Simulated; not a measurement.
# Timings for C6H4: HF and r²SCAN

C6H4 has 10 atoms, and is taken here as neutral and with spin multiplicity 1. A run at the r²SCAN-D4/def2-SVP level (104 basis functions) finished in 3.3 s, on 2 threads of an Intel Xeon at 2.5 GHz (Skylake/Cascade Lake). Every run below took under ten seconds.

Neighbour distances: C–C 1.19 to 1.55 Å, C–H 1.05 to 1.07 Å. No bond of normal length joins C4H2 and C2H2, which come within 3.05 Å. Single points, run with an electronic-structure code. Each run used 2 threads of an Intel Xeon at 2.5 GHz (Skylake/Cascade Lake).

| Method | Basis | Energy (hartree) | Wall time | Notes |
| --- | --- | --- | --- | --- |
| r²SCAN-D4 | def2-SVP (104 functions) | −230.39934 | 3.3 s | no search from other starts |
| HF | STO-3G (34 functions) | −226.32657 | 0.68 s |  |

No ratio is drawn from the two times, since the runs differ in settings.

The r²SCAN-D4/def2-SVP run was launched with `dft run input.yaml --threads 2 --pin off --max-ram 4350MiB --events-out events.jsonl --progress --plain --runs-dir runs`.

Times are wall-clock times, each measured once on a host shared with other jobs, which makes it rough. The times of the program are those of a development build of December 2026. Unless noted, its times include a search for a lower state from other starts. Results belong to these settings; their convergence is not shown here.
